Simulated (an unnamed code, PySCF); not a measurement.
Timings for C5H8F2O: r²SCAN, CCSD(T) and more

C5H8F2O (SMILES FC1CCCC(F)O1) has 16 atoms, and is taken here as neutral and with spin multiplicity 1. A run at the CCSD(T)/def2-SVP level (152 basis functions) finished in 52 s in the unnamed code, on 4 threads of an Arm Neoverse V1.

Neighbour distances: C–F 1.38 Å, C–O 1.40 Å, C–C 1.52 to 1.53 Å, C–H 1.10 Å. Single points, run with the unnamed code. Each run used 4 threads of an Arm Neoverse V1.

Method   Basis                       Energy (hartree)  Correlation energy (hartree)  Wall time  Notes
MP2      def2-TZVPP (360 functions)  −469.50636        −1.56759                      11 s       8 frozen orbitals
CCSD(T)  def2-SVP (152 functions)    −468.71707        −1.33023                      52 s       8 frozen orbitals

No ratio is drawn from the two times, since the runs differ in settings.

Another geometry was used too. Neighbour distances: C–F 1.37 to 1.45 Å, C–O 1.39 to 1.40 Å, C–C 1.51 to 1.62 Å, C–H 1.05 to 1.16 Å. The geometry need not be a minimum. NMR calculation, run with PySCF 2.14.0 (with in-house routines). Settings: pcSseg-1 (176 functions); density fitting; PBE0. Result: mean C shielding 123.7 ppm, mean H shielding 28.51 ppm, HOMO–LUMO gap 9.27 eV.

Another geometry was used too. Neighbour distances: C–F 1.38 Å, C–O 1.39 Å, C–C 1.53 to 1.54 Å, C–H 1.09 to 1.10 Å. Single point, computed with the unnamed code. Settings: def2-SVP (152 functions); no search from other starts. r²SCAN-D4 took 2.1 s on 4 threads of an Arm Neoverse V1. Result: energy −469.66977 hartree.

The CCSD(T)/def2-SVP run was launched with:
    dft run input.yaml --threads 4 --pin off --max-ram 7830MiB --events-out events.jsonl --progress --plain --runs-dir runs

Times are wall-clock times, each measured once on a shared host, where other jobs can slow it. The unnamed code was a development build of December 2026, and later builds may differ in speed. Unless noted, its times include a search for a lower state from other starts. Results belong to these settings; their convergence is not shown here.
